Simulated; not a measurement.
# The cost of calculations on Al47SbO72

The system is a supercell of composition Al47SbO72 with a charge of −1 per cell. A run at the HSE06 level (120 atoms, 1×1×1 shifted k mesh) finished in 71 s, on one NVIDIA GB300 GPU and 8 threads of an Arm Neoverse V2. Every run below took under five minutes.

Cell: 120 atoms, edges of 9.548, 9.548 and 13.014 Å, angles of 90°, 90° and 120°, 8.56 Å³ per atom. Single point with forces, populations and analysis of states, computed with an electronic-structure code. Settings: plane waves to 420 eV with PAW; a 1×1×1 shifted k mesh; spin-polarised; symmetry off. HSE06 took 71 s on one NVIDIA GB300 GPU and 8 threads of an Arm Neoverse V2. Result: gap 2.05 eV, largest force 0.221 eV/Å, net moment 1.00 μB.

Starting cell: 120 atoms, edges of 9.548, 9.548 and 13.014 Å, angles of 90°, 90° and 120°, 8.56 Å³ per atom. Its atoms' positions may differ from those above. Relaxation of the atoms, computed with an electronic-structure code. Further output: populations. Settings: plane waves to 420 eV with PAW; a 1×1×1 shifted k mesh; spin-polarised; symmetry off. PBEsol took 21 s on one NVIDIA GB300 GPU and 8 threads of an Arm Neoverse V2. Result: gap 0.76 eV, net moment 1.00 μB.

The HSE06 run was launched with `dft run in.yaml --threads 8 --pin off --max-ram 118750MiB --runs-dir r --events-out ev --progress --plain --backend cuda --devices 0,`.

Each time is the wall time of a single run on a host shared with other jobs, which makes it rough. Other jobs may have used the GPU too. The program was a development build of December 2026, and later builds may differ in speed. With spin, its times can include a search for a lower state. Gaps lie between the cell's highest filled and lowest empty level on the k mesh. The 1×1×1 mesh is coarse, and a denser one would cost more. Some runs may not have reached the lowest state. The results hold for the settings shown, and need not be converged.
